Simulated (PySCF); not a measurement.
# The cost of calculations on C6H5NOS

C6H5NOS (SMILES C#Cc1cc(OC)sn1) has 14 atoms, and is taken here as neutral and with spin multiplicity 1. An NMR calculation at the PBE0/pcSseg-1 level (185 basis functions) finished in 34 s in PySCF, on 1 thread of an Intel Xeon Platinum 8259CL (Cascade Lake).

Neighbour distances include: N–S 1.63 Å, C–S 1.74 Å, C–O 1.34 to 1.41 Å, C–N 1.31 Å. NMR calculations with field gradients, run with PySCF 2.14.0 (with in-house routines). Settings: pcSseg-1 (185 functions); density fitting. Hardware for each run: 1 thread of an Intel Xeon Platinum 8259CL (Cascade Lake).

| Method | Mean C shielding (ppm) | Mean H shielding (ppm) | HOMO–LUMO gap (eV) | Wall time | Notes |
| --- | --- | --- | --- | --- | --- |
| B97-D | 72.5 | 27.63 | 3.90 | 58 s | also a triplet excitation |
| PBE0 | 72.6 | 27.48 | 5.79 | 34 s |  |

No cost ratio is given, since the runs differ in settings.

Times are wall-clock times, each measured once on a shared host, where other jobs can slow it. The results hold for the settings shown, and need not be converged.
